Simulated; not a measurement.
# What PBE and CCSD(T) cost for C2H9BSSi

C2H9BSSi has 14 atoms, and is taken here as neutral and with spin multiplicity 1. A run at the CCSD(T)/def2-TZVPP level (303 basis functions) finished in 14 min, on 4 threads of an Arm Neoverse V2.

Neighbour distances include: Si–S 2.67 Å, C–S 1.83 Å, B–S 2.00 Å, Si–C 1.94 Å. Single points, computed with an electronic-structure code. Each run used 4 threads of an Arm Neoverse V2.

| Method | Basis | Energy (hartree) | Correlation energy (hartree) | HOMO–LUMO gap (eV) | Dipole (D) | Wall time | Notes |
| --- | --- | --- | --- | --- | --- | --- | --- |
| PBE-D4 | def2-TZVPP (303 functions) | −793.72301 | – | 4.49 | 3.40 | 3.8 s | also forces |
| r²SCAN-D4 | def2-TZVPP (303 functions) | −794.07387 | – | 4.96 | 3.44 | 7.0 s | also forces |
| B3LYP-D4 | def2-TZVPP (303 functions) | −794.26244 | – | 6.14 | 3.36 | 8.0 s | also forces |
| PBE0-D4 | def2-TZVPP (303 functions) | −793.80843 | – | 6.54 | – | 4.5 s |  |
| ωB97X-V | def2-TZVPP (303 functions) | −794.06248 | – | 10.92 | – | 11 s |  |
| B2PLYP | def2-TZVPP (303 functions) | −793.83166 | – | – | – | 8.0 s | 13 frozen orbitals |
| MP2 | def2-QZVPP (581 functions) | −792.99868 | −0.83507 | – | – | 40 s | 13 frozen orbitals |
| CCSD(T) | def2-TZVPP (303 functions) | −793.02321 | −0.88461 | – | – | 14 min | 13 frozen orbitals |

At the same numerical settings on the same kind of machine, r²SCAN-D4/def2-TZVPP took about 1.9 times as long as PBE-D4/def2-TZVPP, and B3LYP-D4/def2-TZVPP about 2.1 times. No ratio to PBE-D4/def2-TZVPP is drawn for the other higher levels, since the runs differ in settings.

The CCSD(T)/def2-TZVPP run was launched with `dft run in.yaml --threads 4 --pin off --events-out ev --progress --plain --max-ram 10444MiB`.

Times are wall-clock times, each measured once on a shared host, where other jobs can slow it. The times of the program are those of a development build of December 2026. Unless noted, its times include a search for a lower state from other starts. The results hold for the settings shown, and need not be converged.
